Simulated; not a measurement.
# The cost of calculations on Cu2O2

Cu2O2 has 4 atoms, and is taken here with a charge of −1 and with spin multiplicity 4, which need not be its ground state. A run at the CCSD(T)/def2-SVPD level (114 basis functions) finished in 34 s, on 4 threads of an Intel Xeon at 2.5 GHz, building on an earlier run. Every run below took under a minute.

Neighbour distances: Cu–Cu 2.74 Å, Cu–O 1.74 to 1.83 Å. Single points, run with an electronic-structure code. Settings: unrestricted; no search from other starts; started from an earlier run. Hardware for each run: 4 threads of an Intel Xeon at 2.5 GHz.

| Method | Basis | Energy (hartree) | Correlation energy (hartree) | Wall time | Notes |
| --- | --- | --- | --- | --- | --- |
| PBE-D4 | def2-TZVPD (176 functions) | −3430.95420 | – | 6.0 s |  |
| B97M-V | def2-TZVPD (176 functions) | −3430.83810 | – | 41 s |  |
| r²SCAN-D4 | def2-TZVPD (176 functions) | −3431.48273 | – | 26 s |  |
| HF | def2-TZVPD (176 functions) | −3427.61380 | – | 19 s |  |
| BHLYP-D4 | def2-TZVPD (176 functions) | −3431.32556 | – | 27 s |  |
| LC-ωPBE | def2-TZVPD (176 functions) | −3431.02097 | – | 19 s |  |
| PBE0-D4 | def2-TZVPD (176 functions) | −3430.89110 | – | 24 s |  |
| PBE-QIDH | def2-TZVPD (176 functions) | −3430.27655 | – | 18 s | 20 frozen orbitals |
| MP2 | def2-TZVPD (176 functions) | −3428.91464 | −1.30083 | 13 s | 20 frozen orbitals |
| RPA@PBE | def2-TZVPD (176 functions) | −3429.29349 | −1.93575 | 12 s | 20 frozen orbitals |
| CCSD(T) | def2-SVPD (114 functions) | −3427.97043 | −0.98641 | 34 s | 20 frozen orbitals |

No ratio to PBE-D4/def2-TZVPD is drawn for the higher levels, because of different settings or a start from an earlier run. The highest filled level lies above zero in at least one run, where the extra charge is then held only by the finite basis. The T1 diagnostic reaches 0.064, so coupled cluster is less dependable here than usual.

The CCSD(T)/def2-SVPD run was launched with `dft run in.yaml --threads 4 --pin off --events-out ev --progress --plain --max-ram 3916MiB`.

Each time is the wall time of a single run on a shared host, where other jobs can slow it. The times of the program are those of a development build of December 2026. Results belong to these settings; their convergence is not shown here.
